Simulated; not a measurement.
# The cost of calculations on CuHO

CuHO (SMILES [Cu+].[OH-]) has 3 atoms, and is taken here as neutral and with spin multiplicity 1. A run at the CCSD(T)/def2-TZVPPD level (124 basis functions) finished in 3.9 s, on 2 threads of an Arm Neoverse V2.

Neighbour distances: O–H 0.96 Å. No bond of normal length joins Cu and HO, which come within 2.66 Å. Single points, computed with an electronic-structure code. Settings: def2-TZVPPD (124 functions). Each run used 2 threads of an Arm Neoverse V2.
- PBE-D4: 2.2 s; energy −1715.98391 hartree
- r²SCAN-D4: 4.8 s; energy −1716.23896 hartree
- B3LYP-D4: 1.2 s; energy −1716.35435 hartree
- PBE0-D4: 1.1 s; energy −1715.96867 hartree, HOMO–LUMO gap 2.58 eV
- ωB97M-V: 3.9 s; energy −1716.17945 hartree
- CCSD(T) (10 frozen orbitals): 3.9 s; energy −1715.04848 hartree, correlation energy −0.71828 hartree

On like hardware and at like settings, r²SCAN-D4 took about 2.2 times as long as PBE-D4, ωB97M-V about 1.8 times and CCSD(T) about 1.8 times. The T1 diagnostic reaches 0.045, so coupled cluster is less dependable here than usual.

The CCSD(T) run was launched with `dft run in.yaml --threads 2 --pin off --events-out ev --progress --plain --max-ram 5222MiB`.

Times are wall-clock times, each measured once on a shared host, where other jobs can slow it. The times of the program are those of a development build of December 2026. Unless noted, its times include a search for a lower state from other starts. Results belong to these settings; their convergence is not shown here.
